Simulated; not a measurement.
# C6H7NSe at 3 levels of theory: results, times and hardware

C6H7NSe (SMILES Nc1ccc([SeH])cc1) has 15 atoms, and is taken here as neutral and with spin multiplicity 1. A run at the CCSD(T)/def2-SVP level (165 basis functions) finished in 84 s, on 4 threads of an Arm Neoverse V1.

Neighbour distances include: C–Se 1.92 Å, C–N 1.39 Å, C–C 1.39 to 1.41 Å, Se–H 1.47 Å. Single points, computed with an electronic-structure code. Each one ran with 4 threads of an Arm Neoverse V1.

| Method | Basis | Energy (hartree) | Correlation energy (hartree) | Wall time | Notes |
| --- | --- | --- | --- | --- | --- |
| MP2 | def2-TZVPP (363 functions) | −2687.10771 | −1.43514 | 17 s | 16 frozen orbitals |
| CCSD(T) | def2-SVP (165 functions) | −2686.34148 | −1.28034 | 84 s | 16 frozen orbitals |

No ratio is drawn from the two times, since the runs differ in settings.

Another geometry was used too. Neighbour distances include: C–Se 1.92 Å, C–N 1.38 Å, C–C 1.38 to 1.40 Å, Se–H 1.45 Å. Single point, computed with an electronic-structure code. Settings: def2-SVP (165 functions); no search from other starts. r²SCAN-D4 took 3.0 s on 4 threads of an Arm Neoverse V1. Result: energy −2688.48379 hartree.

The CCSD(T)/def2-SVP run was launched with `dft run input.yaml --threads 4 --pin off --max-ram 7830MiB --events-out events.jsonl --progress --plain --runs-dir runs`.

Times are wall-clock times, each measured once on a host shared with other jobs, which makes it rough. The program was a development build of December 2026, and later builds may differ in speed. Unless noted, its times include a search for a lower state from other starts. Results belong to these settings; their convergence is not shown here.
